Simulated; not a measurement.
# SnH6S: results and run times by method

SnH6S has 8 atoms, and is taken here as neutral and with spin multiplicity 1. A run at the CCSD(T)/def2-TZVPP level (176 basis functions) needed 19 s, on 2 threads of an Intel Xeon 6975P-C (Granite Rapids). Every run below took under a minute.

Neighbour distances: Sn–S 2.41 Å, Sn–H 1.70 to 1.71 Å, S–H 1.34 Å, H–H 0.75 Å. No bond of normal length joins SnH4S and H2, which come within 3.15 Å. Single points, run with an electronic-structure code. Settings: core potential. Each one ran with 2 threads of an Intel Xeon 6975P-C (Granite Rapids).

| Method | Basis | Energy (hartree) | Correlation energy (hartree) | HOMO–LUMO gap (eV) | Wall time | Notes |
| --- | --- | --- | --- | --- | --- | --- |
| LDA | def2-TZVPP (176 functions) | −614.29740 | – | – | 0.75 s |  |
| PBE-D4 | def2-TZVPP (176 functions) | −615.89619 | – | – | 1.1 s |  |
| B97M-V | def2-TZVPP (176 functions) | −615.98940 | – | – | 3.2 s |  |
| r²SCAN-D4 | def2-TZVPP (176 functions) | −616.13353 | – | – | 1.8 s |  |
| B3LYP-D4 | def2-TZVPP (176 functions) | −616.19451 | – | – | 1.4 s |  |
| PBE0-D4 | def2-TZVPP (176 functions) | −615.94589 | – | 6.69 | 1.5 s |  |
| ωB97M-V | def2-TZVPP (176 functions) | −615.98685 | – | – | 3.7 s |  |
| PBE-QIDH | def2-TZVPP (176 functions) | −615.66276 | – | – | 2.7 s | 9 frozen orbitals |
| MP2 | def2-QZVPP (332 functions) | −615.15530 | −0.78104 | – | 8.0 s | 9 frozen orbitals |
| RPA@PBE | def2-TZVPP (176 functions) | −615.22992 | −0.90698 | – | 2.8 s | 9 frozen orbitals |
| CCSD(T) | def2-TZVPP (176 functions) | −614.96557 | −0.60528 | – | 19 s | 9 frozen orbitals |

At the same numerical settings on the same kind of machine, PBE-QIDH/def2-TZVPP took about 2.5 times as long as PBE-D4/def2-TZVPP, RPA@PBE/def2-TZVPP about 2.7 times and CCSD(T)/def2-TZVPP about 17 times. No ratio to PBE-D4/def2-TZVPP is drawn for MP2/def2-QZVPP, since the runs differ in settings.

The CCSD(T)/def2-TZVPP run was launched with `dft run in.yaml --threads 2 --pin off --events-out ev --progress --plain --max-ram 4352MiB`.

Each time is the wall time of a single run on a host shared with other jobs, which makes it rough. The times of the program are those of a development build of December 2026. Unless noted, its times include a search for a lower state from other starts. Results belong to these settings; their convergence is not shown here.
